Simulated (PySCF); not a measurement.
# What KT2 and PBE0 cost for C5H2Cl2O3

C5H2Cl2O3 (SMILES O=C1C=C(C(Cl)Cl)C(=O)O1) has 12 atoms, and is taken here as neutral and with spin multiplicity 1. A TDDFT calculation at the PBE0/def2-SVPD level (239 basis functions) needed 44 s in PySCF, on 1 thread of an Arm Neoverse V1. Every run below took under five minutes.

Neighbour distances: C–Cl 1.77 to 1.80 Å, C–O 1.19 to 1.38 Å, C–C 1.33 to 1.51 Å, C–H 1.07 to 1.09 Å. TDDFT calculations with polarisability, run with PySCF 2.14.0 (with in-house routines). Settings: density fitting. Hardware for each run: 1 thread of an Arm Neoverse V1.
- KT2 (ANO-RCC-VDZP, 158 functions; 1 singlet and 2 triplets): 1.8 min; lowest singlet excitation 3.17 eV, HOMO–LUMO gap 3.09 eV
- PBE0 (def2-SVPD, 239 functions; 6 singlets and 2 triplets): 44 s; lowest singlet excitation 3.77 eV, HOMO–LUMO gap 5.42 eV

No cost ratio is given, since the runs differ in settings.

Each time is the wall time of a single run on a host shared with other jobs, which makes it rough. Results belong to these settings; their convergence is not shown here.
